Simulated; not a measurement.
# What PBE and CCSDT(Q) cost for CBCl

CBCl has 3 atoms, and is taken here as neutral and with spin multiplicity 1. A run at the CCSDT(Q)/cc-pVDZ level (46 basis functions) needed 43 s, on 1 thread of an Intel Xeon at 2.5 GHz.

Neighbour distances: B–Cl 1.67 Å, B–C 1.46 Å. Single points, run with an electronic-structure code. Settings: cc-pVDZ (46 functions). Hardware for each run: 1 thread of an Intel Xeon at 2.5 GHz.

| Method | Energy (hartree) | Correlation energy (hartree) | Wall time | Notes |
| --- | --- | --- | --- | --- |
| PBE | −522.70308 | – | 21 s | unrestricted |
| r²SCAN | −522.91743 | – | 26 s | unrestricted |
| HF | −521.91448 | – | 7.5 s | unrestricted |
| B3LYP | −523.00074 | – | 11 s | unrestricted |
| PBE0 | −522.74764 | – | 14 s | unrestricted |
| ωB97M-V | −522.93420 | – | 31 s | unrestricted |
| B2PLYP | −522.76662 | – | 16 s | 7 frozen orbitals; unrestricted |
| RPA@PBE | −522.38690 | −0.49772 | 28 s | 7 frozen orbitals; unrestricted |
| CCSD(T) | −522.22143 | −0.34703 | 4.7 s | 7 frozen orbitals; no search from other starts; also forces |
| CCSDT(Q) | −522.22737 | −0.35297 | 43 s | 7 frozen orbitals |

No ratio to PBE is drawn for the higher levels, because of different settings or searches for a lower state. ⟨S²⟩ of the unrestricted determinant reaches 1.01, against 0.00 for a pure spin state. A busy host probably lengthened the runs of PBE, HF and RPA@PBE.

The CCSDT(Q) run was launched with `dft run in.yaml --threads 1 --pin off --events-out ev --progress --plain --max-ram 2393MiB`.

Each time is the wall time of a single run on a shared host, where other jobs can slow it. The program was a development build of December 2026, and later builds may differ in speed. Unless noted, its times include a search for a lower state from other starts. The results hold for the settings shown, and need not be converged.
